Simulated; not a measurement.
# What PBEsol and r²SCAN cost for AgAsSe3

The system is a crystal of composition AgAsSe3. A relaxation of cell and atoms at the r²SCAN+rVV10 level (5 atoms, 6×6×6 k mesh) finished in 86 s, on 2 threads of an Intel Xeon at 2.5 GHz (Skylake/Cascade Lake). Every run below took under five minutes.

Starting cell: 5 atoms, space group Pm-3m, edges of 4.974 Å, angles of 90°, 24.61 Å³ per atom. Relaxation of cell and atoms, run with an electronic-structure code. Further output: fields on a grid. Settings: plane waves to 500 eV with PAW; a 6×6×6 k mesh; no spin polarisation. r²SCAN+rVV10 took 86 s on 2 threads of an Intel Xeon at 2.5 GHz (Skylake/Cascade Lake). Result: relaxed volume 24.57 Å³/atom, no gap.

Starting cell: 5 atoms, space group Pm-3m, edges of 5.076 Å, angles of 90°, 26.16 Å³ per atom. Relaxation of cell and atoms, computed with an electronic-structure code. Settings: plane waves to 420 eV with PAW; a 4×4×4 k mesh; no spin polarisation. PBEsol took 27 s on 2 threads of an Intel Xeon at 2.5 GHz (Skylake/Cascade Lake). Result: relaxed volume 24.61 Å³/atom, no gap.

The r²SCAN+rVV10 run was launched with `dft run input.yaml --threads 2 --pin off --max-ram 2211MiB --backend cpu --events-out ev --progress --plain --runs-dir out`.

Each time is the wall time of a single run on a host shared with other jobs, which makes it rough. The program was a development build of December 2026, and later builds may differ in speed. The results hold for the settings shown, and need not be converged.
